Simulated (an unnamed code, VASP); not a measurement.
# How long does r²SCAN take for TaBr?

The system is a crystal of composition TaBr. A relaxation of cell and atoms at the r²SCAN level (2 atoms, 11×11×11 k mesh) finished in 10 s in the unnamed code, on 2 threads of an AMD EPYC 9B45 (Zen 5), building on an earlier run.

Starting cell: 2 atoms, space group Fm-3m, edges of 3.894 Å, angles of 60°, 20.88 Å³ per atom. Relaxation of cell and atoms, run with the unnamed code. Further output: DOS, Bader charges, populations and fields on a grid. Settings: plane waves to 500 eV with PAW; an 11×11×11 k mesh; no spin polarisation; started from an earlier run. r²SCAN took 10 s on 2 threads of an AMD EPYC 9B45 (Zen 5). Result: relaxed volume 19.36 Å³/atom, no gap.

Another cell: 2 atoms, space group Fm-3m, edges of 3.834 Å, angles of 60°, 19.93 Å³ per atom. Single point with populations, run with VASP 6.6.1. Settings: plane waves to 520 eV with PAW (Br, Ta_pv); a 6×6×6 k mesh; spin-polarised; PBE. Result: no gap, pressure 0.1 GPa, net moment 0.38 μB.

The r²SCAN run was launched with `dft run input.yaml --threads 2 --pin off --max-ram 3584MiB --backend cpu --events-out ev --progress --plain --runs-dir out`.

Times are wall-clock times, each measured once on a host shared with other jobs, which makes it rough. The times of the unnamed code are those of a development build of December 2026. Results belong to these settings; their convergence is not shown here.
